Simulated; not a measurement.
# What PBE and RPA@PBE cost for Mn2O4

Mn2O4 has 6 atoms, and is taken here with a charge of −1 and with spin multiplicity 2. A run at the RPA@PBE/def2-TZVPD level (256 basis functions) took 14 s, on 4 threads of an Arm Neoverse V2, building on an earlier run. Every run below took under five minutes.

Neighbour distances: Mn–Mn 2.59 Å, Mn–O 1.66 to 2.11 Å, O–O 1.54 Å. Single points, run with an electronic-structure code. Settings: def2-TZVPD (256 functions); unrestricted; no search from other starts; started from an earlier run. Each run used 4 threads of an Arm Neoverse V2.

| Method | Energy (hartree) | Correlation energy (hartree) | Wall time | Notes |
| --- | --- | --- | --- | --- |
| LDA | −2596.35773 | – | 3.2 s |  |
| PBE-D4 | −2602.39994 | – | 7.0 s | also forces |
| r²SCAN-D4 | −2602.96968 | – | 14 s |  |
| PBE0-D4 | −2602.35678 | – | 15 s |  |
| r²SCAN0-D4 | −2602.80978 | – | 27 s |  |
| ωB97M-V | −2602.87535 | – | 98 s |  |
| MP2 | −2600.92036 | −1.72663 | 16 s | 14 frozen orbitals |
| RPA@PBE | −2601.69504 | −2.88906 | 14 s | 14 frozen orbitals |

No ratio to PBE-D4 is drawn for the higher levels, since the runs differ in settings. The highest filled level lies above zero in at least one run, where the extra charge is then held only by the finite basis. ⟨S²⟩ of the unrestricted determinant reaches 5.78, against 0.75 for a pure spin state.

The RPA@PBE run was launched with `dft run in.yaml --threads 4 --pin off --events-out ev --progress --plain --max-ram 4787MiB`.

Each time is the wall time of a single run on a shared host, where other jobs can slow it. The times of the program are those of a development build of December 2026. Results belong to these settings; their convergence is not shown here.
